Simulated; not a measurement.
# Timings for C3H6OSi: LDA, CCSD(T) and more

C3H6OSi (SMILES CC([SiH3])=C=O) has 11 atoms, and is taken here as neutral and with spin multiplicity 1. A run at the CCSD(T)/def2-TZVPP level (250 basis functions) took 1.8 min, on 4 threads of an Arm Neoverse V1.

Neighbour distances include: Si–C 1.85 Å, C–O 1.16 Å, C–C 1.31 to 1.51 Å, Si–H 1.48 to 1.49 Å. Single points, computed with an electronic-structure code. Each one ran with 4 threads of an Arm Neoverse V1.

| Method | Basis | Energy (hartree) | Correlation energy (hartree) | HOMO–LUMO gap (eV) | Dipole (D) | Wall time | Notes |
| --- | --- | --- | --- | --- | --- | --- | --- |
| LDA | def2-TZVPP (250 functions) | −479.89976 | – | 3.56 | – | 1.1 s |  |
| revPBE-D4 | def2-TZVPP (250 functions) | −482.61586 | – | 3.71 | – | 1.8 s |  |
| B97M-V | def2-TZVPP (250 functions) | −482.61353 | – | 4.29 | – | 7.5 s |  |
| r²SCAN-D4 | def2-TZVPP (250 functions) | −482.57216 | – | 4.14 | 1.69 | 4.2 s | also forces |
| BHLYP-D4 | def2-TZVPP (250 functions) | −482.60123 | – | 8.16 | – | 2.6 s |  |
| HSE06-D4 | def2-TZVPP (250 functions) | −482.34491 | – | 5.14 | – | 2.8 s |  |
| PBE0-D4 | def2-TZVPP (250 functions) | −482.36229 | – | 5.92 | – | 2.4 s |  |
| PBE-QIDH | def2-TZVPP (250 functions) | −482.23865 | – | – | – | 4.9 s | 9 frozen orbitals |
| MP2 | def2-QZVPP (478 functions) | −481.86682 | −0.89236 | – | – | 20 s | 9 frozen orbitals |
| RPA@PBE | def2-TZVPP (250 functions) | −482.27499 | −1.37938 | – | – | 4.6 s | 9 frozen orbitals |
| CCSD(T) | def2-TZVPP (250 functions) | −481.86596 | −0.90904 | – | – | 1.8 min | 9 frozen orbitals |

On like hardware and at like settings, PBE-QIDH/def2-TZVPP took about 4.2 times as long as LDA/def2-TZVPP, RPA@PBE/def2-TZVPP about 4.0 times and CCSD(T)/def2-TZVPP about 93 times. No ratio to LDA/def2-TZVPP is drawn for r²SCAN-D4/def2-TZVPP or MP2/def2-QZVPP, since the runs differ in settings.

The CCSD(T)/def2-TZVPP run was launched with `dft run in.yaml --threads 4 --pin off --events-out ev --progress --plain --max-ram 10444MiB`.

Times are wall-clock times, each measured once on a host shared with other jobs, which makes it rough. The times of the program are those of a development build of December 2026. Unless noted, its times include a search for a lower state from other starts. The results hold for the settings shown, and need not be converged.
